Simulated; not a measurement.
# The cost of calculations on C9H15Ga

C9H15Ga has 25 atoms, and is taken here as neutral and with spin multiplicity 1. A run at the CCSD(T)/def2-TZVPP level (537 basis functions) finished in 91 s, on one NVIDIA H100 GPU and 4 threads of an AMD EPYC 7R13 (Zen 3). Every run below took under five minutes.

Neighbour distances: Ga–C 1.99 to 2.47 Å, C–C 1.33 to 1.48 Å, C–H 1.08 to 1.10 Å. Single points, computed with an electronic-structure code. Each run used one NVIDIA H100 GPU and 4 threads of an AMD EPYC 7R13 (Zen 3).

| Method | Basis | Energy (hartree) | Correlation energy (hartree) | HOMO–LUMO gap (eV) | Dipole (D) | Wall time | Notes |
| --- | --- | --- | --- | --- | --- | --- | --- |
| LDA | def2-TZVPP (537 functions) | −2270.55611 | – | 3.89 | – | 3.2 s |  |
| revPBE-D4 | def2-TZVPP (537 functions) | −2276.72646 | – | 4.02 | – | 2.7 s |  |
| B97M-V | def2-TZVPP (537 functions) | −2276.55142 | – | 4.31 | – | 3.8 s |  |
| r²SCAN-D4 | def2-TZVPP (537 functions) | −2276.68214 | – | 4.33 | 0.53 | 3.2 s | also forces |
| HSE06-D4 | def2-TZVPP (537 functions) | −2276.20950 | – | 5.10 | – | 2.7 s |  |
| PBE0-D4 | def2-TZVPP (537 functions) | −2276.23291 | – | 5.86 | – | 3.1 s |  |
| r²SCAN0-D4 | def2-TZVPP (537 functions) | −2276.62290 | – | 6.08 | – | 4.4 s |  |
| B2PLYP | def2-TZVPP (537 functions) | −2276.20689 | – | – | – | 3.9 s | 18 frozen orbitals |
| MP2 | def2-QZVPP (1052 functions) | −2274.97872 | −2.07376 | – | – | 15 s | 18 frozen orbitals |
| RPA@PBE | def2-TZVPP (537 functions) | −2275.57123 | −2.83484 | – | – | 9.5 s | 18 frozen orbitals |
| CCSD(T) | def2-TZVPP (537 functions) | −2274.73723 | −1.88742 | – | – | 91 s | 18 frozen orbitals |

No ratio to LDA/def2-TZVPP is drawn for the higher levels, because of different settings or a GPU on a shared host.

The CCSD(T)/def2-TZVPP run was launched with `dft run in.yaml --threads 4 --pin off --events-out ev --progress --plain --max-ram 46080MiB --backend cuda --devices 0, --max-vram 37GiB`.

Times are wall-clock times, each measured once on a shared host, where other jobs can slow it. Other jobs may have used the GPU too. The program was a development build of December 2026, and later builds may differ in speed. Unless noted, its times include a search for a lower state from other starts. Results belong to these settings; their convergence is not shown here.
